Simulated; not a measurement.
# How long does r²SCAN take for InBHOF?

InBHOF (SMILES O=[B][InH][F]) has 5 atoms, and is taken here as neutral and with spin multiplicity 1. A run at the r²SCAN-D4/def2-SVP level (73 basis functions) needed 2.9 s, on 1 thread of an Intel Xeon at 2.5 GHz (Skylake/Cascade Lake).

Neighbour distances: In–F 1.96 Å, In–B 2.24 Å, B–O 1.18 Å, In–H 1.72 Å. Single points, run with an electronic-structure code. Hardware for each run: 1 thread of an Intel Xeon at 2.5 GHz (Skylake/Cascade Lake).
- r²SCAN-D4 (def2-SVP, 73 functions; no search from other starts; core potential): 2.9 s; energy −390.52273 hartree, HOMO–LUMO gap 4.86 eV
- HF (STO-3G, 43 functions): 1.4 s; energy −5879.77079 hartree

No ratio is drawn from the two times, since the runs differ in settings.

The r²SCAN-D4/def2-SVP run was launched with `dft run input.yaml --threads 1 --pin off --max-ram 2610MiB --events-out events.jsonl --progress --plain --runs-dir runs`.

Each time is the wall time of a single run on a host shared with other jobs, which makes it rough. The times of the program are those of a development build of December 2026. Unless noted, its times include a search for a lower state from other starts. Results belong to these settings; their convergence is not shown here.
